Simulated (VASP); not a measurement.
# What PBEsol and r²SCAN cost for Os3Ag

The system is a crystal of composition Os3Ag. A run at the r²SCAN level (4 atoms, 6×6×6 k mesh) needed 1.7 min in VASP, with 1 MPI rank on an Intel Xeon. Every run below took under five minutes.

Cell: 4 atoms, space group Pm-3m, edges of 3.867 Å, angles of 90°, 14.45 Å³ per atom. Single point, run with VASP 6.6.1. Settings: plane waves to 600 eV with PAW (Ag, Os); a 6×6×6 k mesh; no spin polarisation. PBEsol took 20 s with 1 MPI rank on an AMD EPYC (Zen 5). Result: no gap, pressure 0.1 GPa.

Another cell: 4 atoms, space group Pm-3m, edges of 3.885 Å, angles of 90°, 14.66 Å³ per atom. Single point, run with VASP 6.6.1. Settings: plane waves to 660 eV with PAW (Ag, Os); a 6×6×6 k mesh; no spin polarisation. r²SCAN took 1.7 min with 1 MPI rank on an Intel Xeon. Result: no gap, pressure 0.9 GPa.

The time of r²SCAN includes a first step with PBE, which took 29 s.

Each step of the r²SCAN run was launched with `mpirun -np 1 vasp_std > vasp.out`.

Each time is the wall time of a single run on a shared host, where other jobs can slow it. The results hold for the settings shown, and need not be converged.
